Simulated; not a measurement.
# C4H9 at 10 levels of theory: results, times and hardware

C4H9 has 13 atoms, and is taken here as neutral and with spin multiplicity 2. A run at the CCSD(T)/def2-QZVPP level (494 basis functions) finished in 1.7 min, on one NVIDIA H100 GPU and 4 threads of an AMD EPYC 7R13 (Zen 3).

Neighbour distances: C–C 1.49 to 1.53 Å, C–H 1.09 to 1.11 Å. Single points, run with an electronic-structure code. Settings: unrestricted. Each run used one NVIDIA H100 GPU and 4 threads of an AMD EPYC 7R13 (Zen 3).

| Method | Basis | Energy (hartree) | Dipole (D) | Wall time | Notes |
| --- | --- | --- | --- | --- | --- |
| LDA | def2-TZVPP | −156.31360 | 0.42 | 1.5 s | also forces |
| PBE-D4 | def2-TZVPP | −157.61590 | 0.36 | 1.7 s | also forces |
| B97M-V | def2-TZVPP | −157.84438 | 0.32 | 4.0 s | also forces |
| r²SCAN-D4 | def2-TZVPP | −157.74323 | 0.33 | 2.2 s | also forces |
| B3LYP-D4 | def2-TZVPP | −157.86446 | 0.34 | 1.9 s | also forces |
| PBE0-D4 | def2-TZVPP | −157.64824 | 0.33 | 1.6 s | also forces |
| ωB97M-V | def2-TZVPP | −157.73797 | 0.34 | 2.6 s | also forces |
| B2PLYP | def2-TZVPP | −157.68222 | – | 2.8 s |  |
| MP2 | def2-TZVPP | −157.40570 | – | 1.6 s |  |
| CCSD(T) | def2-TZVPP | −157.48545 | – | 5.0 s |  |
| CCSD(T) | def2-QZVPP (494 functions) | −157.52984 | – | 1.7 min |  |

No ratio to PBE-D4/def2-TZVPP is drawn for the higher levels, because of different settings or searches for a lower state.

Each time is the wall time of a single run on a host shared with other jobs, which makes it rough. Other jobs may have used the GPU too. The program was a development build of December 2026, and later builds may differ in speed. Unless noted, its times include a search for a lower state from other starts. The results hold for the settings shown, and need not be converged.
